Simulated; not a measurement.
# What HF and r²SCAN cost for Si2SbH2

Si2SbH2 (SMILES [Si]#[Si][SbH2]) has 5 atoms, and is taken here as neutral and with spin multiplicity 2. A run at the r²SCAN-D4/def2-SVP level (72 basis functions) needed 11 s, on 1 thread of an AMD EPYC (Zen 3).

Neighbour distances: Si–Sb 2.66 Å, Si–Si 2.23 Å, Sb–H 1.74 to 1.75 Å. Single points, computed with an electronic-structure code. Settings: unrestricted. Each run used 1 thread of an AMD EPYC (Zen 3).

| Method | Basis | Energy (hartree) | Wall time | Notes |
| --- | --- | --- | --- | --- |
| r²SCAN-D4 | def2-SVP (72 functions) | −820.18792 | 11 s | no search from other starts; core potential |
| HF | STO-3G (47 functions) | −6823.58721 | 11 s |  |

No ratio is drawn from the two times, since the runs differ in settings.

The r²SCAN-D4/def2-SVP run was launched with `dft run input.yaml --threads 1 --pin off --max-ram 2610MiB --events-out events.jsonl --progress --plain --runs-dir runs`.

Each time is the wall time of a single run on a host shared with other jobs, which makes it rough. The program was a development build of December 2026, and later builds may differ in speed. Unless noted, its times include a search for a lower state from other starts. Results belong to these settings; their convergence is not shown here.
